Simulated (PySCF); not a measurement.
# C7H5F3O at 3 levels of theory: results, times and hardware

C7H5F3O (SMILES FC(F)(F)Oc1ccccc1) has 16 atoms, and is taken here as neutral and with spin multiplicity 1. An NMR calculation at the B3LYP/pcSseg-1 level (212 basis functions) took 58 s in PySCF, on 1 thread of an Intel Xeon at 2.3 GHz. Every run below took under five minutes.

Neighbour distances: C–F 1.33 to 1.35 Å, C–O 1.31 to 1.41 Å, C–C 1.38 to 1.39 Å, C–H 1.08 Å. NMR calculations, run with PySCF 2.14.0 (with in-house routines). Settings: pcSseg-1 (212 functions); density fitting. Hardware for each run: 1 thread of an Intel Xeon at 2.3 GHz.

| Method | Mean C shielding (ppm) | Mean H shielding (ppm) | HOMO–LUMO gap (eV) | Wall time | Notes |
| --- | --- | --- | --- | --- | --- |
| PBE | 50.2 | 24.14 | 4.84 | 2.3 min |  |
| B3LYP | 47.4 | 24.33 | 6.40 | 58 s |  |
| PBE0 | 53.3 | 24.08 | 6.81 | 94 s | also fields on a grid |

No ratio to PBE is drawn for B3LYP or PBE0, because of different settings or possibly different loads on the hosts. A busy host probably lengthened the runs of PBE and PBE0.

Times are wall-clock times, each measured once on a host shared with other jobs, which makes it rough. Results belong to these settings; their convergence is not shown here.
